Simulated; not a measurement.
# C2H7FOSSi at 8 levels of theory: results, times and hardware

C2H7FOSSi (SMILES CO[SiH](F)SC) has 13 atoms, and is taken here as neutral and with spin multiplicity 1. A run at the CCSD(T)/def2-TZVPP level (306 basis functions) finished in 19 s, on one NVIDIA H100 GPU and 2 threads of an AMD EPYC 7R13 (Zen 3).

Neighbour distances include: Si–S 2.11 Å, Si–F 1.59 Å, Si–O 1.62 Å, C–S 1.82 Å. Single points, run with an electronic-structure code. Hardware for each run: one NVIDIA H100 GPU and 2 threads of an AMD EPYC 7R13 (Zen 3).

| Method | Basis | Energy (hartree) | Correlation energy (hartree) | HOMO–LUMO gap (eV) | Dipole (D) | Wall time | Notes |
| --- | --- | --- | --- | --- | --- | --- | --- |
| PBE-D4 | def2-TZVPP (306 functions) | −942.84026 | – | 5.21 | 2.27 | 16 s | also forces |
| r²SCAN-D4 | def2-TZVPP (306 functions) | −943.26617 | – | 5.79 | 2.35 | 13 s | also forces |
| B3LYP-D4 | def2-TZVPP (306 functions) | −943.50407 | – | 6.88 | 2.42 | 17 s | also forces |
| PBE0-D4 | def2-TZVPP (306 functions) | −942.91578 | – | 7.37 | – | 14 s |  |
| ωB97X-V | def2-TZVPP (306 functions) | −943.25627 | – | 11.83 | – | 15 s |  |
| B2PLYP | def2-TZVPP (306 functions) | −943.02053 | – | – | – | 14 s | 14 frozen orbitals |
| MP2 | def2-QZVPP (578 functions) | −942.10502 | −1.22039 | – | – | 17 s | 14 frozen orbitals |
| CCSD(T) | def2-TZVPP (306 functions) | −942.07390 | −1.22256 | – | – | 19 s | 14 frozen orbitals |

No ratio to PBE-D4/def2-TZVPP is drawn for the higher levels, because of different settings or a GPU on a shared host. A busy host probably lengthened these runs.

The CCSD(T)/def2-TZVPP run was launched with `dft run in.yaml --threads 2 --pin off --events-out ev --progress --plain --max-ram 32768MiB --backend cuda --devices 0, --max-vram 18GiB`.

Each time is the wall time of a single run on a shared host, where other jobs can slow it. Other jobs may have used the GPU too. The times of the program are those of a development build of December 2026. Unless noted, its times include a search for a lower state from other starts. The results hold for the settings shown, and need not be converged.
